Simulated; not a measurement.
# The cost of calculations on C3H11AlS

C3H11AlS (SMILES CC[SH+][AlH2-][CH3]) has 16 atoms, and is taken here as neutral and with spin multiplicity 1. A run at the CCSD(T)/def2-SVP level (133 basis functions) needed 23 s, on 2 threads of an Arm Neoverse V1. Every run below took under a minute.

Neighbour distances include: Al–S 2.53 Å, C–S 1.83 Å, Al–C 1.98 Å, C–C 1.51 Å. Single points, computed with an electronic-structure code. Hardware for each run: 2 threads of an Arm Neoverse V1.

| Method | Basis | Energy (hartree) | Correlation energy (hartree) | Wall time | Notes |
| --- | --- | --- | --- | --- | --- |
| MP2 | def2-TZVPP (331 functions) | −760.34137 | −0.82064 | 13 s | 13 frozen orbitals |
| CCSD(T) | def2-SVP (133 functions) | −759.92524 | −0.75827 | 23 s | 13 frozen orbitals |

No ratio is drawn from the two times, since the runs differ in settings.

Another geometry was used too. Neighbour distances include: Al–S 2.51 Å, C–S 1.84 Å, Al–C 2.00 Å, C–C 1.51 Å. Single point, computed with an electronic-structure code. Settings: def2-SVP (133 functions); no search from other starts. r²SCAN-D4 took 3.3 s on 2 threads of an Arm Neoverse V1. Result: energy −761.13367 hartree, HOMO–LUMO gap 5.79 eV.

The CCSD(T)/def2-SVP run was launched with `dft run input.yaml --threads 2 --pin off --max-ram 6090MiB --events-out events.jsonl --progress --plain --runs-dir runs`.

Times are wall-clock times, each measured once on a shared host, where other jobs can slow it. The times of the program are those of a development build of December 2026. Unless noted, its times include a search for a lower state from other starts. Results belong to these settings; their convergence is not shown here.
